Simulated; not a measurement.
# The cost of calculations on CH5Al2Cl

CH5Al2Cl (SMILES [CH3][AlH2-][Al+][Cl]) has 9 atoms, and is taken here as neutral and with spin multiplicity 1. A run at the r²SCAN-D4/def2-SVP level (93 basis functions) needed 1.5 s, on 1 thread of an Intel Xeon 6975P-C (Granite Rapids). Every run below took under ten seconds.

Neighbour distances include: Al–Cl 2.03 Å, Al–Al 2.56 Å, Al–C 2.00 Å, Al–H 1.58 Å. Single points, run with an electronic-structure code. Hardware for each run: 1 thread of an Intel Xeon 6975P-C (Granite Rapids).

| Method | Basis | Energy (hartree) | HOMO–LUMO gap (eV) | Wall time | Notes |
| --- | --- | --- | --- | --- | --- |
| r²SCAN-D4 | def2-SVP (93 functions) | −985.76891 | 3.83 | 1.5 s | no search from other starts |
| HF | STO-3G (37 functions) | −972.99396 | – | 0.14 s |  |

No ratio is drawn from the two times, since the runs differ in settings.

The r²SCAN-D4/def2-SVP run was launched with `dft run input.yaml --threads 1 --pin off --max-ram 2610MiB --events-out events.jsonl --progress --plain --runs-dir runs`.

Times are wall-clock times, each measured once on a host shared with other jobs, which makes it rough. The times of the program are those of a development build of December 2026. Unless noted, its times include a search for a lower state from other starts. Results belong to these settings; their convergence is not shown here.
